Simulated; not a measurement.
# The cost of calculations on CH2MgNSi

CH2MgNSi has 6 atoms, and is taken here as neutral and with spin multiplicity 2. A run at the r²SCAN-D4/def2-SVP level (74 basis functions) took 2.9 s, on 2 threads of an Intel Xeon at 2.7 GHz. Every run below took under ten seconds.

Neighbour distances include: Mg–Si 2.46 Å, Si–C 1.85 Å, Mg–N 2.16 Å, Mg–C 2.62 Å. Single points, computed with an electronic-structure code. Settings: unrestricted. Each one ran with 2 threads of an Intel Xeon at 2.7 GHz.
- r²SCAN-D4 (def2-SVP, 74 functions; no search from other starts): 2.9 s; energy −583.21820 hartree
- HF (STO-3G, 30 functions): 0.71 s; energy −574.89420 hartree

No ratio is drawn from the two times, since the runs differ in settings. ⟨S²⟩ of the unrestricted determinant reaches 1.59, against 0.75 for a pure spin state.

The r²SCAN-D4/def2-SVP run was launched with `dft run input.yaml --threads 2 --pin off --max-ram 4350MiB --events-out events.jsonl --progress --plain --runs-dir runs`.

Times are wall-clock times, each measured once on a host shared with other jobs, which makes it rough. The times of the program are those of a development build of December 2026. Unless noted, its times include a search for a lower state from other starts. Results belong to these settings; their convergence is not shown here.
